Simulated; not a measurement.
How long does r²SCAN take for TiAl46N48?

The system is a supercell of composition TiAl46N48. A run at the r²SCAN level (95 atoms, 1×1×1 shifted k mesh) finished in 3.9 s, on one NVIDIA H100 GPU and 4 threads of an AMD EPYC 7R13 (Zen 3).

Cell: 95 atoms, edges of 10.842, 10.842 and 10.035 Å, angles of 90°, 90° and 120°, 10.75 Å³ per atom. Single points with forces, computed with an electronic-structure code. Settings: a 1×1×1 shifted k mesh; spin-polarised; total moment held. Each run used one NVIDIA H100 GPU and 4 threads of an AMD EPYC 7R13 (Zen 3).

Method  Basis                         Gap (eV)  Largest force (eV/Å)  Net moment (μB)  Wall time  Notes
PBE     PAW (an earlier set), 420 eV  0.48      0.013                 2.00             2.8 s      started from an earlier run
r²SCAN  PAW (an earlier set), 500 eV  0.67      0.153                 2.00             3.9 s

No ratio is drawn from the two times, since the runs differ in settings.

Each time is the wall time of a single run on a shared host, where other jobs can slow it. Other jobs may have used the GPU too. The times of the program are those of a development build of December 2026. With spin, its times can include a search for a lower state. Gaps lie between the cell's highest filled and lowest empty level on the k mesh. Some runs may not have reached the lowest state. The results hold for the settings shown, and need not be converged.
